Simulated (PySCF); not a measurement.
What KT2 and B3LYP cost for C8H9BGeO2S

C8H9BGeO2S (SMILES OB(O)c1csc2cc[c]([GeH3])cc12) has 22 atoms, and is taken here as neutral and with spin multiplicity 1. A run at the B3LYP/def2-SVP level (249 basis functions) took 32 s in PySCF, on 1 thread of an AMD EPYC 7B13 (Zen 3).

Neighbour distances include: Ge–C 1.95 Å, C–S 1.73 to 1.74 Å, B–O 1.36 Å, C–C 1.36 to 1.44 Å. Single point, run with PySCF 2.14.0 (with in-house routines). Settings: def2-SVP (249 functions); density fitting. B3LYP took 32 s on 1 thread of an AMD EPYC 7B13 (Zen 3). Result: energy −2960.19814 hartree, HOMO–LUMO gap 5.10 eV, dipole 3.46 D.

The geometry is the same as above. NMR calculation, run with PySCF 2.14.0 (with in-house routines). Settings: 6-31G* (222 functions); density fitting. KT2 took 90 s on 1 thread of an AMD EPYC 7B13 (Zen 3). Result: mean C shielding 77.0 ppm, mean H shielding 26.81 ppm, HOMO–LUMO gap 3.79 eV.

Each time is the wall time of a single run on a host shared with other jobs, which makes it rough. Results belong to these settings; their convergence is not shown here.
